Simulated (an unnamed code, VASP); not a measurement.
# RhAsBr6: results and run times by method

The system is a crystal of composition RhAsBr6. A relaxation of cell and atoms at the r²SCAN+rVV10 level (8 atoms, 4×4×4 k mesh) took 61 min in VASP, with 1 MPI rank on an Intel Xeon.

Starting cell: 8 atoms, space group Fm-3m, edges of 7.198 Å, angles of 60°, 32.97 Å³ per atom. Relaxation of cell and atoms, run with VASP 6.6.1. Settings: plane waves to 550 eV with PAW (As, Br, Rh_pv); a 4×4×4 k mesh; no spin polarisation. r²SCAN+rVV10 took 61 min with 1 MPI rank on an Intel Xeon. Result: relaxed volume 33.35 Å³/atom, gap 0.01 eV.

The time of r²SCAN+rVV10 includes a first relaxation with PBE, which took 7.7 min.

Starting cell: 8 atoms, space group P1, edges of 7.231, 7.207 and 7.298 Å, angles of 60.3°, 59.3° and 59.8°, 33.46 Å³ per atom. Relaxation of cell and atoms, run with the unnamed code. Settings: plane waves to 420 eV with PAW; a 4×4×4 k mesh; no spin polarisation; PBEsol. Result: relaxed volume 25.18 Å³/atom, gap 0.47 eV.

Each step of the r²SCAN+rVV10 run was launched with `mpirun -np 1 vasp_std > vasp.out`.

Each time is the wall time of a single run on a shared host, where other jobs can slow it. The unnamed code was a development build of December 2026. Gaps are read on the k mesh, which can miss the band edges. The results hold for the settings shown, and need not be converged.
